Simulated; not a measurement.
# Timings for MgBe2I6: PBE, r²SCAN and more

The system is a crystal of composition MgBe2I6. A run at the r²SCAN level (9 atoms, 6×6×6 k mesh) finished in 3.2 min, on 4 threads of an Arm Neoverse V2. Every run below took under five minutes.

Cell: 9 atoms, space group R-3, edges of 9.223 Å, angles of 46.1°, 41.36 Å³ per atom. Single points with forces and stress, run with an electronic-structure code. Settings: no spin polarisation. Each one ran with 4 threads of an Arm Neoverse V2.

| Method | Basis | k mesh | Gap (eV) | Pressure (GPa) | Largest force (eV/Å) | Wall time | Notes |
| --- | --- | --- | --- | --- | --- | --- | --- |
| LDA | PAW, 420 eV | 6×6×6 | 3.16 | −1.8 | 0.209 | 2.0 min | also bands on a path, DOS, Bader charges and populations |
| PBE | PAW, 420 eV | 3×3×3 | 3.32 | 0.0 | 0.002 | 3.0 s |  |
| r²SCAN | PAW, 500 eV | 6×6×6 | 3.88 | −0.4 | 0.028 | 3.2 min | also bands on a path, DOS, Bader charges, populations and fields on a grid |

No ratio to PBE is drawn for r²SCAN, since the runs differ in settings.

The r²SCAN run was launched with `dft run input.yaml --threads 4 --pin off --max-ram 8192MiB --backend cpu --events-out ev --progress --plain --runs-dir out`.

Times are wall-clock times, each measured once on a host shared with other jobs, which makes it rough. The times of the program are those of a development build of December 2026. Gaps are read on the k mesh, which can miss the band edges. The results hold for the settings shown, and need not be converged.
